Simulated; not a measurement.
# Timings for GeSi2H: PBE, CCSDT(Q) and more

GeSi2H has 4 atoms, and is taken here as neutral and with spin multiplicity 2. A run at the CCSDT(Q)/cc-pVDZ level (68 basis functions) finished in 3.9 min, on 1 thread of an Arm Neoverse V2. Every run below took under five minutes.

Neighbour distances: Ge–Si 2.31 Å, Si–Si 2.17 Å, Si–H 1.65 to 1.77 Å. Single points, computed with an electronic-structure code. Settings: cc-pVDZ (68 functions). Each run used 1 thread of an Arm Neoverse V2.

| Method | Energy (hartree) | Correlation energy (hartree) | Wall time | Notes |
| --- | --- | --- | --- | --- |
| PBE | −2655.85269 | – | 7.0 s | unrestricted |
| B97M-V | −2655.91588 | – | 29 s | unrestricted |
| r²SCAN | −2656.38632 | – | 18 s | unrestricted |
| HF | −2653.67167 | – | 9.5 s | unrestricted |
| B3LYP | −2656.53330 | – | 9.0 s | unrestricted |
| PBE0 | −2655.94722 | – | 8.0 s | unrestricted |
| ωB97M-V | −2656.29315 | – | 41 s | unrestricted |
| B2PLYP | −2655.77742 | – | 12 s | 24 frozen orbitals; unrestricted |
| RPA@PBE | −2654.08289 | −0.46171 | 12 s | 24 frozen orbitals; unrestricted |
| SC-NEVPT2(9,9) | −2653.90606 | – | 19 s | frozen core; restricted open-shell |
| CCSD(T) | −2653.96055 | −0.28888 | 50 s | 24 frozen orbitals; unrestricted |
| CCSDT(Q) | −2653.96661 | −0.29493 | 3.9 min | 24 frozen orbitals; unrestricted |

No ratio to PBE is drawn for the higher levels, because of different settings or searches for a lower state. ⟨S²⟩ of the unrestricted determinant reaches 1.36, against 0.75 for a pure spin state. CCSDT(Q) lies 6.06 millihartree below CCSD(T). The T1 diagnostic reaches 0.085, so coupled cluster is less dependable here than usual.

Another geometry was used too. Neighbour distances: Ge–Si 2.30 Å, Si–Si 2.17 Å, Si–H 1.62 to 1.70 Å. The geometry need not be a minimum. Single points, computed with an electronic-structure code. Settings: cc-pVDZ (68 functions); unrestricted. Each one ran with 1 thread of an Arm Neoverse V2.

| Method | Energy (hartree) | Correlation energy (hartree) | Wall time | Notes |
| --- | --- | --- | --- | --- |
| PBE | −2655.85152 | – | 6.5 s |  |
| MP2 | −2653.89545 | −0.22470 | 13 s | 24 frozen orbitals |

No ratio is drawn from the two times, because of searches for a lower state. ⟨S²⟩ of the unrestricted determinant reaches 1.37, against 0.75 for a pure spin state.

The CCSDT(Q) run was launched with `dft run in.yaml --threads 1 --pin off --events-out ev --progress --plain --max-ram 2393MiB`.

Times are wall-clock times, each measured once on a shared host, where other jobs can slow it. The times of the program are those of a development build of December 2026. Unless noted, its times include a search for a lower state from other starts. Results belong to these settings; their convergence is not shown here.
